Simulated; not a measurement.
# Timings for CHGeSb: PBE0 and CCSD(T)

CHGeSb (SMILES [CH]1=[Ge]=[Sb]1) has 4 atoms, and is taken here as neutral and with spin multiplicity 3, which need not be its ground state. A run at the CCSD(T)/def2-TZVPP level (143 basis functions) needed 5.6 min, on 1 thread of an Arm Neoverse V1. Every run below took under ten minutes.

Neighbour distances: Ge–Sb 3.11 Å, C–Sb 2.13 Å, Ge–C 1.81 Å, C–H 1.10 Å. Single points, run with an electronic-structure code. Settings: unrestricted; core potential. Each one ran with 1 thread of an Arm Neoverse V1.
- PBE0 (def2-TZVPD, 156 functions; also forces): 18 s; energy −2355.59746 hartree, dipole 0.51 D
- CCSD(T) (def2-TZVPP, 143 functions; 14 frozen orbitals): 5.6 min; energy −2353.75488 hartree, correlation energy −0.71727 hartree

No ratio is drawn from the two times, since the runs differ in settings. ⟨S²⟩ of the unrestricted determinant reaches 2.39, against 2.00 for a pure spin state.

The CCSD(T)/def2-TZVPP run was launched with `dft run input.yaml --threads 1 --pin off --max-ram 2610MiB --events-out events.jsonl --progress --plain --runs-dir runs`.

Times are wall-clock times, each measured once on a shared host, where other jobs can slow it. The program was a development build of December 2026, and later builds may differ in speed. Unless noted, its times include a search for a lower state from other starts. Results belong to these settings; their convergence is not shown here.
